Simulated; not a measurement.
# How long does CCSDT(Q) take for AlBCl?

AlBCl has 3 atoms, and is taken here with a charge of +1 and with spin multiplicity 3, which need not be its ground state. A run at the CCSDT(Q)/cc-pVDZ level (50 basis functions) needed 84 s, on 1 thread of an AMD EPYC.

Neighbour distances: B–Cl 1.70 Å, Al–B 1.93 Å. Single points, computed with an electronic-structure code. Hardware for each run: 1 thread of an AMD EPYC.

| Method | Basis | Energy (hartree) | Correlation energy (hartree) | Wall time | Notes |
| --- | --- | --- | --- | --- | --- |
| BLYP | cc-pVDZ (50 functions) | −727.11256 | – | 12 s | unrestricted |
| PBE | cc-pVDZ (50 functions) | −726.75491 | – | 12 s | unrestricted |
| r²SCAN | cc-pVDZ (50 functions) | −727.04562 | – | 19 s | unrestricted |
| HF | cc-pVDZ (50 functions) | −725.79325 | – | 6.0 s | unrestricted |
| B3LYP | cc-pVDZ (50 functions) | −727.15172 | – | 14 s | unrestricted |
| PBE0 | cc-pVDZ (50 functions) | −726.81826 | – | 10 s | unrestricted |
| ωB97M-V | cc-pVDZ (50 functions) | −727.06979 | – | 18 s | unrestricted |
| B2PLYP | cc-pVDZ (50 functions) | −726.82686 | – | 9.0 s | 11 frozen orbitals; unrestricted |
| MP2 | cc-pVDZ (50 functions) | −726.00916 | −0.21850 | 4.2 s | 11 frozen orbitals; restricted open-shell; no search from other starts; also forces |
| RPA@PBE | cc-pVDZ (50 functions) | −726.16640 | −0.39775 | 18 s | 11 frozen orbitals; unrestricted |
| CCSD(T) | cc-pVDZ (50 functions) | −726.04585 | −0.25260 | 14 s | 11 frozen orbitals; unrestricted |
| CCSDT | STO-3G (23 functions) | −717.79323 | −0.08016 | 6.5 s | 11 frozen orbitals; restricted open-shell |
| CCSDT(Q) | cc-pVDZ (50 functions) | −726.04782 | −0.25456 | 84 s | 11 frozen orbitals; unrestricted |

No ratio to PBE/cc-pVDZ is drawn for the higher levels, because of different settings or searches for a lower state. CCSDT(Q)/cc-pVDZ lies 1.97 millihartree below CCSD(T)/cc-pVDZ. A busy host probably lengthened several of these runs.

The CCSDT(Q)/cc-pVDZ run was launched with `dft run in.yaml --threads 1 --pin off --events-out ev --progress --plain --max-ram 2393MiB`.

Each time is the wall time of a single run on a shared host, where other jobs can slow it. The program was a development build of December 2026, and later builds may differ in speed. Unless noted, its times include a search for a lower state from other starts. Results belong to these settings; their convergence is not shown here.
